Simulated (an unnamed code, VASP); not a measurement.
# How long does r²SCAN take for Be3WN4?

The system is a crystal of composition Be3WN4. A relaxation of cell and atoms at the r²SCAN+rVV10 level (8 atoms, 10×10×10 k mesh) needed 2.6 min in the unnamed code, on 4 threads of an Arm Neoverse V1.

Starting cell: 8 atoms, space group R3m, edges of 9.807 Å, angles of 17.2°, 8.98 Å³ per atom. Relaxation of cell and atoms, computed with the unnamed code. Settings: plane waves to 500 eV with PAW; a 10×10×10 k mesh; no spin polarisation. r²SCAN+rVV10 took 2.6 min on 4 threads of an Arm Neoverse V1. Result: relaxed volume 9.22 Å³/atom, no gap.

Another cell: 8 atoms, space group Cm, edges of 8.973, 9.264 and 9.265 Å, angles of 17.8°, 18.7° and 18.8°, 8.40 Å³ per atom. Single point with forces and stress, computed with VASP 6.6.1. Settings: plane waves to 600 eV with PAW (Be, N, W_sv); an 8×8×8 k mesh; no spin polarisation; PBEsol. Result: gap 0.31 eV, pressure 0.9 GPa, largest force 0.131 eV/Å.

The r²SCAN+rVV10 run was launched with `dft run input.yaml --threads 4 --pin off --max-ram 4608MiB --backend cpu --events-out ev --progress --plain --runs-dir out`.

Times are wall-clock times, each measured once on a host shared with other jobs, which makes it rough. The unnamed code was a development build of December 2026, and later builds may differ in speed. Gaps are read on the k mesh, which can miss the band edges. Results belong to these settings; their convergence is not shown here.
